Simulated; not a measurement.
Timings for Cu6AlB: PBEsol and r²SCAN

The system is a crystal of composition Cu6AlB. A relaxation of cell and atoms at the r²SCAN level (16 atoms, 6×6×6 k mesh) finished in 20 min, on 2 threads of an Arm Neoverse V1.

Starting cell: 16 atoms, space group P4/mmm, edges of 5.613 Å, angles of 90°, 11.05 Å³ per atom. Relaxation of cell and atoms, computed with an electronic-structure code. Further output: fields on a grid. Settings: plane waves to 500 eV with PAW; a 6×6×6 k mesh; no spin polarisation. r²SCAN took 20 min on 2 threads of an Arm Neoverse V1. Result: relaxed volume 11.07 Å³/atom, no gap.

Starting cell: 16 atoms, space group P4/mmm, edges of 5.596 Å, angles of 90°, 10.95 Å³ per atom. Relaxation of cell and atoms, run with an electronic-structure code. Settings: plane waves to 420 eV with PAW; a 6×6×6 k mesh; no spin polarisation. PBEsol took 12 min on 2 threads of an Arm Neoverse V2. Result: relaxed volume 10.97 Å³/atom, no gap.

The r²SCAN run was launched with:
    dft run input.yaml --threads 2 --pin off --max-ram 5120MiB --backend cpu --events-out ev --progress --plain --runs-dir out

Each time is the wall time of a single run on a host shared with other jobs, which makes it rough. The times of the program are those of a development build of December 2026. The results hold for the settings shown, and need not be converged.
